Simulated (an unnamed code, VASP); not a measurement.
# HCl at 2 levels of theory: results, times and hardware

The system is a crystal of composition HCl. A run at the LC-ωPBE level (2 atoms, 6×6×6 k mesh) needed 20 s in the unnamed code, on 2 threads of an Intel Xeon 6975P-C (Granite Rapids).

Cell: 2 atoms, space group Fmmm, edges of 3.754, 3.899 and 3.754 Å, angles of 61.7°, 89.1° and 118.3°, 20.25 Å³ per atom. Single point with forces, stress, DOS, Bader charges, populations and fields on a grid, computed with the unnamed code. Settings: plane waves to 420 eV with PAW; a 6×6×6 k mesh; no spin polarisation. LC-ωPBE took 20 s on 2 threads of an Intel Xeon 6975P-C (Granite Rapids). Result: gap 4.63 eV, pressure −12.5 GPa.

Another cell: 2 atoms, space group Fmmm, edges of 3.762, 3.908 and 3.762 Å, angles of 61.7°, 89.1° and 118.3°, 20.39 Å³ per atom. Single point with forces, stress and fields on a grid, computed with VASP 6.6.1. Settings: plane waves to 520 eV with PAW (Cl, H); a 9×9×9 k mesh; no spin polarisation. r²SCAN result: gap 0.03 eV, pressure −10.2 GPa.

The LC-ωPBE run was launched with `dft run input.yaml --threads 2 --pin off --max-ram 5632MiB --backend cpu --events-out ev --progress --plain --runs-dir out`.

Times are wall-clock times, each measured once on a shared host, where other jobs can slow it. The unnamed code was a development build of December 2026, and later builds may differ in speed. Gaps are read on the k mesh, which can miss the band edges. Results belong to these settings; their convergence is not shown here.
